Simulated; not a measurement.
# HfNH3ClF3 at 2 levels of theory: results, times and hardware

HfNH3ClF3 has 9 atoms, and is taken here as neutral and with spin multiplicity 1. A geometry optimisation at the r²SCAN-D4/def2-SVP level (121 basis functions) finished in 38 s, on 4 threads of an Arm Neoverse V2.

Neighbour distances at the start: Hf–Cl 2.48 Å, Hf–F 1.90 Å, N–H 1.02 to 1.04 Å. No bond of normal length joins HfClF3 and NH3, which come within 2.58 Å. Geometry optimisation, run with an electronic-structure code. Settings: def2-SVP (121 functions); core potential. r²SCAN-D4 took 38 s on 4 threads of an Arm Neoverse V2. Result: energy −864.10859 hartree, dipole 5.85 D.

Neighbour distances at the start: Hf–Cl 2.48 Å, Hf–F 1.90 to 1.91 Å, N–H 1.00 to 1.02 Å. No bond of normal length joins HfClF3 and NH3, which come within 2.58 Å. Geometry optimisation, computed with an electronic-structure code. Settings: def2-SVP (121 functions); core potential. HF took 22 s on 2 threads of an Arm Neoverse V2. Result: energy −861.44340 hartree, dipole 6.24 D.

The r²SCAN-D4 run was launched with `dft run input.yaml --threads 4 --pin off --max-ram 5120MiB --backend cpu --events-out ev --progress --plain --runs-dir out`.

Times are wall-clock times, each measured once on a shared host, where other jobs can slow it. The times of the program are those of a development build of December 2026. Unless noted, its times include a search for a lower state from other starts. The results hold for the settings shown, and need not be converged.
